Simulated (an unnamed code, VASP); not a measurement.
How long does HSE06 take for Cd3Zn9Se12?

The system is an interface cell of composition Cd3Zn9Se12. A run at the HSE06 level (24 atoms, 4×4×1 k mesh) took 29 s in the unnamed code, on one NVIDIA GB300 GPU and 8 threads of an Arm Neoverse V2.

Cell: 24 atoms, edges of 3.977, 3.977 and 40.646 Å, angles of 90°, 90° and 120°. Single point with forces, populations and analysis of states, computed with the unnamed code. Settings: plane waves to 420 eV with PAW; a 4×4×1 k mesh; no spin polarisation. HSE06 took 29 s on one NVIDIA GB300 GPU and 8 threads of an Arm Neoverse V2. Result: gap 1.54 eV, largest force 0.051 eV/Å.

The cell is the same as above. Single point with forces and stress, computed with VASP 6.6.1. Settings: plane waves to 400 eV with PAW (Cd, Se, Zn); a 6×6×1 k mesh; no spin polarisation. Result: gap 0.48 eV, largest force 0.032 eV/Å.

The HSE06 run was launched with:
    dft run in.yaml --threads 8 --pin off --max-ram 118750MiB --runs-dir r --events-out ev --progress --plain --backend cuda --devices 0,

Each time is the wall time of a single run on a host shared with other jobs, which makes it rough. Other jobs may have used the GPU too. The unnamed code was a development build of December 2026, and later builds may differ in speed. Gaps lie between the cell's highest filled and lowest empty level on the k mesh. The results hold for the settings shown, and need not be converged.
